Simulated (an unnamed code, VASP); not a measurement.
What PBE and HSE06 cost for NiSO

The system is a slab of composition NiSO. A run at the HSE06 level (3 atoms, 6×6×1 k mesh) finished in 68 s in the unnamed code, on 4 threads of an Arm Neoverse V1.

Cell: 3 atoms, edges of 3.048, 3.048 and 28.729 Å, angles of 90°, 90° and 120°. Single points with forces and stress, run with the unnamed code. Settings: no spin polarisation.

Method  Basis        k mesh   Gap (eV)  Largest force (eV/Å)  Wall time  Hardware                                              Notes
PBE     PAW, 420 eV  6×6×1    0.34      0.294                 1.7 s      4 threads, Arm Neoverse V1
r²SCAN  PAW, 500 eV  12×12×1  0.55      0.005                 13 s       4 threads, AMD EPYC (Zen 3)                           also bands on a path
HF      PAW, 420 eV  6×6×1    7.70      2.192                 3.3 min    4 threads, Intel Xeon Platinum 8259CL (Cascade Lake)  also bands on a path and fields on a grid
HSE06   PAW, 420 eV  6×6×1    1.31      0.421                 68 s       4 threads, Arm Neoverse V1
PBE0    PAW, 420 eV  6×6×1    2.03      0.430                 1.9 min    4 threads, Intel Xeon Platinum 8259CL (Cascade Lake)  also bands on a path

At the same numerical settings on the same kind of machine, HSE06 took about 40 times as long as PBE. No ratio to PBE is drawn for r²SCAN or PBE0, since the runs differ in hardware and settings. The gap is 0.97 eV wider with HSE06 than with PBE.

The cell is the same as above. Single points with forces and stress, run with VASP 6.6.1. Settings: plane waves to 520 eV with PAW (Ni, O, S); no spin polarisation.

Method  k mesh   Gap (eV)  Largest force (eV/Å)  Hardware                                               Notes
PBE     6×6×1    0.33      0.302                 1 MPI rank, AMD EPYC (Zen 3)
r²SCAN  12×12×1  0.52      0.039                 1 MPI rank, Intel Xeon Platinum 8259CL (Cascade Lake)
HSE06   6×6×1    1.24      0.387                 1 MPI rank, AMD EPYC (Zen 3)                           also fields on a grid

From PBE to HSE06 the gap goes from 0.33 to 1.24 eV.

The starting cell is the same as above. Relaxation of the atoms and part of the cell, run with the unnamed code. Further output: fields on a grid. Settings: plane waves to 420 eV with PAW; a 6×6×1 k mesh; no spin polarisation. HSE06 took 7.1 min on 4 threads of an Intel Xeon Platinum 8259CL (Cascade Lake). Result: gap 1.24 eV.

Another structure of this composition, at the start: 3 atoms, edges of 2.927, 2.927 and 29.097 Å, angles of 90°, 90° and 120°. Relaxations of the atoms and part of the cell, computed with the unnamed code. Settings: a 12×12×1 k mesh; no spin polarisation. Each run used 4 threads of an Arm Neoverse V2.

Method  Basis        Gap (eV)  Wall time  Notes
LDA     PAW, 420 eV  none      20 s       also fields on a grid
r²SCAN  PAW, 500 eV  0.30      2.1 min

No ratio is drawn from the two times, since the runs differ in settings.

The HSE06 (unnamed code, single point) run was launched with:
    dft run input.yaml --threads 4 --pin off --max-ram 4608MiB --backend cpu --events-out ev --progress --plain --runs-dir out

Times are wall-clock times, each measured once on a shared host, where other jobs can slow it. The times of the unnamed code are those of a development build of December 2026. Gaps lie between the cell's highest filled and lowest empty level on the k mesh. Results belong to these settings; their convergence is not shown here.
